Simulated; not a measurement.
# Timings for V2O2: BLYP, RPA@PBE and more

V2O2 has 4 atoms, and is taken here as neutral and with spin multiplicity 1. A run at the RPA@PBE/def2-TZVP level (152 basis functions) took 2.6 s, on 4 threads of an Arm Neoverse V2, building on an earlier run. Every run below took under a minute.

Neighbour distances: V–V 1.85 Å, V–O 1.81 Å. Single points, run with an electronic-structure code. Settings: no search from other starts. Each one ran with 4 threads of an Arm Neoverse V2.

| Method | Basis | Energy (hartree) | Correlation energy (hartree) | HOMO–LUMO gap (eV) | Wall time | Notes |
| --- | --- | --- | --- | --- | --- | --- |
| BLYP-D4 | def2-TZVP (152 functions) | −2038.67775 | – | 1.39 | 1.4 s | started from an earlier run |
| revPBE-D4 | def2-TZVP (152 functions) | −2038.36531 | – | 1.39 | 1.2 s | started from an earlier run |
| B97M-V | def2-TZVP (152 functions) | −2038.03765 | – | 1.63 | 5.0 s | started from an earlier run |
| r²SCAN-D4 | def2-TZVP (152 functions) | −2038.44182 | – | 1.75 | 2.9 s | started from an earlier run |
| HF | STO-3G (46 functions) | −2013.78964 | – | 9.20 | 0.30 s |  |
| PBE0-D4 | def2-TZVP (152 functions) | −2037.93434 | – | 3.17 | 2.0 s | started from an earlier run |
| ωB97M-V | def2-TZVP (152 functions) | −2038.31949 | – | 6.67 | 26 s | started from an earlier run |
| ωB97X-V | def2-TZVP (152 functions) | −2038.15942 | – | 6.88 | 19 s | started from an earlier run |
| MP2 | def2-TZVP (152 functions) | −2036.75946 | −1.41168 | – | 8.0 s | 12 frozen orbitals; started from an earlier run |
| RPA@PBE | def2-TZVP (152 functions) | −2037.32049 | −2.19111 | – | 2.6 s | 12 frozen orbitals; started from an earlier run |

No ratio to BLYP-D4/def2-TZVP is drawn for the higher levels, because of a start from an earlier run.

The RPA@PBE/def2-TZVP run was launched with `dft run in.yaml --threads 4 --pin off --events-out ev --progress --plain --max-ram 3916MiB`.

Times are wall-clock times, each measured once on a shared host, where other jobs can slow it. The times of the program are those of a development build of December 2026. The results hold for the settings shown, and need not be converged.
